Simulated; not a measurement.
# How long does HSE06 take for Li32PF31?

The system is a supercell of composition Li32PF31 with a charge of −2 per cell. A run at the HSE06 level (64 atoms, 1×1×1 shifted k mesh) took 76 s, on 7 threads of an Arm Neoverse V2. Every run below took under five minutes.

Cell: 64 atoms, edges of 8.015 Å, angles of 90°, 8.05 Å³ per atom. Single point with forces, populations and analysis of states, computed with an electronic-structure code. Settings: plane waves to 420 eV with PAW; a 1×1×1 shifted k mesh; no spin polarisation; symmetry off. HSE06 took 76 s on 7 threads of an Arm Neoverse V2. Result: gap 5.58 eV, largest force 0.063 eV/Å.

Starting cell: 64 atoms, edges of 8.015 Å, angles of 90°, 8.05 Å³ per atom. Its atoms' positions may differ from those above. Relaxation of the atoms, computed with an electronic-structure code. Further output: populations. Settings: plane waves to 420 eV with PAW; a 1×1×1 shifted k mesh; no spin polarisation; symmetry off. PBEsol took 8.3 s on one NVIDIA GB300 GPU and 8 threads of an Arm Neoverse V2. Result: gap 4.10 eV.

The HSE06 run was launched with `dft run in.yaml --threads 7 --pin off --max-ram 13300MiB --runs-dir r --events-out ev --progress --plain`.

Each time is the wall time of a single run on a shared host, where other jobs can slow it. Other jobs may have used the GPU too. The program was a development build of December 2026, and later builds may differ in speed. Gaps lie between the cell's highest filled and lowest empty level on the k mesh. The 1×1×1 mesh is coarse, and a denser one would cost more. The results hold for the settings shown, and need not be converged.
